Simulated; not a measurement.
# C5H7ClOS: results and run times by method

C5H7ClOS (SMILES CC(=S)C(C=O)CCl) has 15 atoms, and is taken here as neutral and with spin multiplicity 1. A run at the CCSD(T)/def2-SVP level (155 basis functions) took 38 s, on 2 threads of an AMD EPYC 9R45 (Zen 5). Every run below took under a minute.

Neighbour distances include: C–Cl 1.79 Å, C–S 1.63 Å, C–O 1.20 Å, C–C 1.49 to 1.53 Å. Single points, computed with an electronic-structure code. Each one ran with 2 threads of an AMD EPYC 9R45 (Zen 5).
- MP2 (def2-TZVPP, 368 functions; 16 frozen orbitals): 14 s; energy −1126.82103 hartree, correlation energy −1.41769 hartree
- CCSD(T) (def2-SVP, 155 functions; 16 frozen orbitals): 38 s; energy −1126.04053 hartree, correlation energy −1.23775 hartree

No cost ratio is given, since the runs differ in settings.

Another geometry was used too. Neighbour distances include: C–Cl 1.79 Å, C–S 1.62 Å, C–O 1.20 Å, C–C 1.48 to 1.53 Å. Single point, run with an electronic-structure code. Settings: def2-SVP (155 functions); no search from other starts. r²SCAN-D4 took 1.6 s on 2 threads of an AMD EPYC 9R45 (Zen 5). Result: energy −1127.65513 hartree, HOMO–LUMO gap 2.22 eV.

The CCSD(T)/def2-SVP run was launched with `dft run input.yaml --threads 2 --pin off --max-ram 5220MiB --events-out events.jsonl --progress --plain --runs-dir runs`.

Times are wall-clock times, each measured once on a host shared with other jobs, which makes it rough. The program was a development build of December 2026, and later builds may differ in speed. Unless noted, its times include a search for a lower state from other starts. The results hold for the settings shown, and need not be converged.
